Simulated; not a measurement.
C4H11P: results and run times by method

C4H11P has 16 atoms, and is taken here with a charge of −1 and with spin multiplicity 2. A run at the CCSD(T)/def2-SVP level (129 basis functions) finished in 31 s, on 8 threads of an Arm Neoverse V2.

Neighbour distances: C–P 1.97 Å, C–C 1.53 to 1.54 Å, P–H 1.57 Å, C–H 1.10 to 1.11 Å. Single points, run with an electronic-structure code. Settings: def2-SVP (129 functions); unrestricted. Hardware for each run: 8 threads of an Arm Neoverse V2.

Method   Energy (hartree)  Correlation energy (hartree)  Wall time  Notes
PBE      −499.70787        –                             1.6 s
SVWN5    −497.32507        –                             0.80 s
r²SCAN   −499.97130        –                             3.3 s
HF       −498.27450        –                             0.89 s
B3LYP    −500.12021        –                             1.9 s
PBE0-D4  −499.78641        –                             1.9 s
ωB97M-V  −499.95715        –                             6.6 s
B2PLYP   −499.75211        –                             2.1 s      9 frozen orbitals
MP2      −499.00551        −0.73101                      0.95 s     9 frozen orbitals
RPA@PBE  −499.48791        −1.25861                      2.8 s      9 frozen orbitals
CCSD(T)  −499.10787        −0.83337                      31 s       9 frozen orbitals

No ratio to PBE is drawn for the higher levels, because of different settings or searches for a lower state. MP2 gives 88 % of the correlation energy of CCSD(T).

The CCSD(T) run was launched with:
    dft run job.yaml --threads 8 --pin off --max-ram 17400MiB --events-out events.jsonl --progress --plain --runs-dir runs

Times are wall-clock times, each measured once on a shared host, where other jobs can slow it. The times of the program are those of a development build of December 2026. Unless noted, its times include a search for a lower state from other starts. The results hold for the settings shown, and need not be converged.
